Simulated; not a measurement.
The cost of calculations on Sr4SeS3

The system is a crystal of composition Sr4SeS3. A relaxation of cell and atoms at the r²SCAN+rVV10 level (8 atoms, 6×6×6 k mesh) needed 58 s, on 4 threads of an Arm Neoverse V2. Every run below took under a minute.

Starting cell: 8 atoms, space group R-3m, edges of 14.138 Å, angles of 17.3°, 27.35 Å³ per atom. Relaxation of cell and atoms, run with an electronic-structure code. Settings: plane waves to 500 eV with PAW; a 6×6×6 k mesh; no spin polarisation. r²SCAN+rVV10 took 58 s on 4 threads of an Arm Neoverse V2. Result: relaxed volume 28.00 Å³/atom, gap 2.66 eV.

Starting cell: 8 atoms, space group R-3m, edges of 14.322 Å, angles of 17.3°, 28.46 Å³ per atom. Relaxation of cell and atoms, run with an electronic-structure code. Further output: fields on a grid. Settings: plane waves to 420 eV with PAW; a 6×6×6 k mesh; no spin polarisation. PBEsol took 31 s on 4 threads of an Arm Neoverse V2. Result: relaxed volume 27.35 Å³/atom, gap 2.12 eV.

The r²SCAN+rVV10 run was launched with:
    dft run input.yaml --threads 4 --pin off --max-ram 4608MiB --backend cpu --events-out ev --progress --plain --runs-dir out

Times are wall-clock times, each measured once on a shared host, where other jobs can slow it. The program was a development build of December 2026, and later builds may differ in speed. Gaps are read on the k mesh, which can miss the band edges. Results belong to these settings; their convergence is not shown here.
